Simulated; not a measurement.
# The cost of calculations on C3H6O2SSi

C3H6O2SSi (SMILES C#C[Si](O)(O)SC) has 13 atoms, and is taken here as neutral and with spin multiplicity 1. A run at the CCSD(T)/def2-SVP level (136 basis functions) finished in 27 s, on 2 threads of an Intel Xeon at 2.7 GHz. Every run below took under a minute.

Neighbour distances include: Si–S 2.15 Å, C–S 1.84 Å, Si–O 1.67 Å, Si–C 1.83 Å. Single points, computed with an electronic-structure code. Hardware for each run: 2 threads of an Intel Xeon at 2.7 GHz.
- MP2 (def2-TZVPP, 323 functions; 15 frozen orbitals): 16 s; energy −954.76023 hartree, correlation energy −1.24975 hartree
- CCSD(T) (def2-SVP, 136 functions; 15 frozen orbitals): 27 s; energy −954.00433 hartree, correlation energy −1.07200 hartree

No cost ratio is given, since the runs differ in settings.

Another geometry was used too. Neighbour distances include: Si–S 2.16 Å, C–S 1.82 Å, Si–O 1.62 Å, Si–C 1.85 Å. Single point, computed with an electronic-structure code. Settings: def2-SVP (136 functions); no search from other starts. r²SCAN-D4 took 3.3 s on 2 threads of an Intel Xeon at 2.7 GHz. Result: energy −955.50615 hartree.

The CCSD(T)/def2-SVP run was launched with `dft run input.yaml --threads 2 --pin off --max-ram 5220MiB --events-out events.jsonl --progress --plain --runs-dir runs`.

Times are wall-clock times, each measured once on a host shared with other jobs, which makes it rough. The program was a development build of December 2026, and later builds may differ in speed. Unless noted, its times include a search for a lower state from other starts. Results belong to these settings; their convergence is not shown here.
